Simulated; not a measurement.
What r²SCAN and CCSD(T) cost for C4H3BrF2O2

C4H3BrF2O2 (SMILES C=C(OC=O)C(F)(F)Br) has 12 atoms, and is taken here as neutral and with spin multiplicity 1. A run at the CCSD(T)/def2-SVP level (159 basis functions) needed 95 s, on 4 threads of an Arm Neoverse V1. Every run below took under five minutes.

Neighbour distances include: C–Br 1.98 Å, C–F 1.34 Å, C–O 1.19 to 1.38 Å, C–C 1.34 to 1.51 Å. Single points, run with an electronic-structure code. Each run used 4 threads of an Arm Neoverse V1.

Method   Basis                       Energy (hartree)  Correlation energy (hartree)  Wall time  Notes
MP2      def2-TZVPP (338 functions)  −3076.27095       −1.85947                      14 s       17 frozen orbitals
CCSD(T)  def2-SVP (159 functions)    −3075.04364       −1.55484                      95 s       17 frozen orbitals

No cost ratio is given, since the runs differ in settings.

Another geometry was used too. Neighbour distances include: C–Br 1.97 Å, C–F 1.34 Å, C–O 1.19 to 1.38 Å, C–C 1.32 to 1.51 Å. Single point, computed with an electronic-structure code. Settings: def2-SVP (159 functions); no search from other starts. r²SCAN-D4 took 2.5 s on 4 threads of an Arm Neoverse V1. Result: energy −3077.54685 hartree.

The CCSD(T)/def2-SVP run was launched with:
    dft run input.yaml --threads 4 --pin off --max-ram 7830MiB --events-out events.jsonl --progress --plain --runs-dir runs

Times are wall-clock times, each measured once on a shared host, where other jobs can slow it. The program was a development build of December 2026, and later builds may differ in speed. Unless noted, its times include a search for a lower state from other starts. Results belong to these settings; their convergence is not shown here.
